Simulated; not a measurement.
# Timings for MgGaNH5O: HF and r²SCAN

MgGaNH5O has 9 atoms, and is taken here as neutral and with spin multiplicity 2. A run at the r²SCAN-D4/def2-SVP level (103 basis functions) needed 5.4 s, on 2 threads of an Arm Neoverse V1. Every run below took under ten seconds.

Neighbour distances include: Mg–Ga 3.21 Å, Ga–O 1.76 Å, Mg–H 2.10 Å, O–H 0.95 Å. No bond of normal length joins MgGaH2O and NH3, which come within 1.96 Å. Single points, computed with an electronic-structure code. Settings: unrestricted. Each run used 2 threads of an Arm Neoverse V1.
- r²SCAN-D4 (def2-SVP, 103 functions; no search from other starts): 5.4 s; energy −2257.36738 hartree
- HF (STO-3G, 42 functions): 5.4 s; energy −2228.37705 hartree

No ratio is drawn from the two times, since the runs differ in settings. ⟨S²⟩ of the unrestricted determinant reaches 1.79, against 0.75 for a pure spin state.

The r²SCAN-D4/def2-SVP run was launched with `dft run input.yaml --threads 2 --pin off --max-ram 4350MiB --events-out events.jsonl --progress --plain --runs-dir runs`.

Each time is the wall time of a single run on a host shared with other jobs, which makes it rough. The times of the program are those of a development build of December 2026. Unless noted, its times include a search for a lower state from other starts. Results belong to these settings; their convergence is not shown here.
